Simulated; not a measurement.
# What PBE and r²SCAN cost for BaCaS2

The system is a crystal of composition BaCaS2. A run at the r²SCAN level (8 atoms, 6×6×6 k mesh) took 29 s, on 2 threads of an Arm Neoverse V1.

Cell: 8 atoms, space group I4_1/amd, edges of 7.424 Å, angles of 131.1°, 131.1° and 71.6°, 28.38 Å³ per atom. Single points with forces, stress and bands on a path, computed with an electronic-structure code. Settings: a 6×6×6 k mesh; no spin polarisation. Each one ran with 2 threads of an Arm Neoverse V1.
- PBE (plane waves to 420 eV with PAW): 14 s; gap 2.31 eV, pressure 0.2 GPa, largest force 0.011 eV/Å
- r²SCAN (plane waves to 500 eV with PAW): 29 s; gap 2.70 eV, pressure 0.0 GPa, largest force 0.001 eV/Å

No ratio is drawn from the two times, since the runs differ in settings.

The r²SCAN run was launched with `dft run input.yaml --threads 2 --pin off --max-ram 3686MiB --backend cpu --events-out ev --progress --plain --runs-dir out`.

Times are wall-clock times, each measured once on a shared host, where other jobs can slow it. The times of the program are those of a development build of December 2026. Gaps are read on the k mesh, which can miss the band edges. Results belong to these settings; their convergence is not shown here.
